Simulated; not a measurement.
# How long does r²SCAN take for SnHOF?

SnHOF has 4 atoms, and is taken here as neutral and with spin multiplicity 1. A run at the r²SCAN-D4/def2-SVP level (59 basis functions) took 0.62 s, on 1 thread of an Intel Xeon 6975P-C (Granite Rapids). Every run below took under ten seconds.

Neighbour distances: Sn–O 1.83 Å, F–H 0.97 Å. No bond of normal length joins HF and SnO, which come within 1.57 Å. Single points, run with an electronic-structure code. Hardware for each run: 1 thread of an Intel Xeon 6975P-C (Granite Rapids).

| Method | Basis | Energy (hartree) | HOMO–LUMO gap (eV) | Wall time | Notes |
| --- | --- | --- | --- | --- | --- |
| r²SCAN-D4 | def2-SVP (59 functions) | −389.81996 | 3.79 | 0.62 s | no search from other starts; core potential |
| HF | STO-3G (38 functions) | −6135.63695 | – | 0.28 s |  |

No cost ratio is given, since the runs differ in settings.

The r²SCAN-D4/def2-SVP run was launched with `dft run input.yaml --threads 1 --pin off --max-ram 2610MiB --events-out events.jsonl --progress --plain --runs-dir runs`.

Each time is the wall time of a single run on a shared host, where other jobs can slow it. The times of the program are those of a development build of December 2026. Unless noted, its times include a search for a lower state from other starts. The results hold for the settings shown, and need not be converged.
